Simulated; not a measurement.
# AlSiH4 at 12 levels of theory: results, times and hardware

AlSiH4 has 6 atoms, and is taken here as neutral and with spin multiplicity 2. A run at the CCSDT(Q)/cc-pVDZ level (56 basis functions) finished in 63 s, on 1 thread of an Arm Neoverse V1. Every run below took under five minutes.

Neighbour distances: Si–H 1.53 Å, Al–H 1.59 Å. No bond of normal length joins AlH2, H and SiH, which come within 1.78 Å. The geometry need not be a minimum. Single points, run with an electronic-structure code. Settings: cc-pVDZ (56 functions). Each one ran with 1 thread of an Arm Neoverse V1.

| Method | Energy (hartree) | Correlation energy (hartree) | Dipole (D) | Wall time | Notes |
| --- | --- | --- | --- | --- | --- |
| PBE | −533.87554 | – | – | 11 s | unrestricted |
| r²SCAN | −534.10993 | – | 3.38 | 21 s | unrestricted; also forces |
| HF | −533.03592 | – | – | 2.2 s | unrestricted |
| B3LYP | −534.21982 | – | – | 7.5 s | unrestricted |
| BHLYP | −534.16613 | – | – | 3.1 s | unrestricted |
| ωB97X-V | −534.07014 | – | – | 15 s | unrestricted |
| B2PLYP | −533.91181 | – | – | 3.8 s | 10 frozen orbitals; unrestricted |
| MP2 | −533.18985 | −0.15394 | – | 0.42 s | 10 frozen orbitals; unrestricted; no search from other starts |
| RPA@PBE | −533.36921 | −0.36758 | – | 14 s | 10 frozen orbitals; unrestricted |
| MRCISD+Q(3,3) | −533.24191 | – | – | 6.5 s | frozen core; restricted open-shell |
| CCSD(T) | −533.24159 | −0.20568 | – | 13 s | 10 frozen orbitals; unrestricted; also forces |
| CCSDT(Q) | −533.24354 | −0.20762 | – | 63 s | 10 frozen orbitals; unrestricted |

No ratio to PBE is drawn for the higher levels, because of different settings or searches for a lower state. CCSDT(Q) lies 1.95 millihartree below CCSD(T).

The CCSDT(Q) run was launched with `dft run in.yaml --threads 1 --pin off --events-out ev --progress --plain --max-ram 2393MiB`.

Each time is the wall time of a single run on a shared host, where other jobs can slow it. The program was a development build of December 2026, and later builds may differ in speed. Unless noted, its times include a search for a lower state from other starts. Results belong to these settings; their convergence is not shown here.
